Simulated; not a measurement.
# How long does CCSD(T) take for Li4H5?

Li4H5 has 9 atoms, and is taken here with a charge of −1 and with spin multiplicity 1. A run at the CCSD(T)/def2-TZVPPD level (173 basis functions) needed 15 s, on 4 threads of an Arm Neoverse V2, building on an earlier run. Every run below took under a minute.

Neighbour distances: Li–Li 2.39 Å, Li–H 1.68 to 1.71 Å. Single points, computed with an electronic-structure code. Settings: no search from other starts; started from an earlier run. Each run used 4 threads of an Arm Neoverse V2.
- PBE-D4 (def2-TZVPD, 113 functions; also forces): 0.85 s; energy −32.98531 hartree, HOMO–LUMO gap 2.78 eV
- r²SCAN-D4 (def2-TZVPD, 113 functions): 1.5 s; energy −33.06330 hartree, HOMO–LUMO gap 3.58 eV
- PBE0-D4 (def2-TZVPD, 113 functions): 0.70 s; energy −33.00822 hartree, HOMO–LUMO gap 4.20 eV
- r²SCAN0-D4 (def2-TZVPD, 113 functions): 1.5 s; energy −33.06186 hartree, HOMO–LUMO gap 4.69 eV
- ωB97X-V (def2-TZVPD, 113 functions): 2.7 s; energy −33.08005 hartree, HOMO–LUMO gap 7.27 eV
- CCSD(T) (def2-TZVPPD, 173 functions; no frozen orbitals): 15 s; energy −33.02612 hartree, correlation energy −0.32951 hartree

No ratio to PBE-D4/def2-TZVPD is drawn for the higher levels, since the runs differ in settings.

The CCSD(T)/def2-TZVPPD run was launched with `dft run in.yaml --threads 4 --pin off --events-out ev --progress --plain --max-ram 3916MiB`.

Times are wall-clock times, each measured once on a host shared with other jobs, which makes it rough. The times of the program are those of a development build of December 2026. Results belong to these settings; their convergence is not shown here.
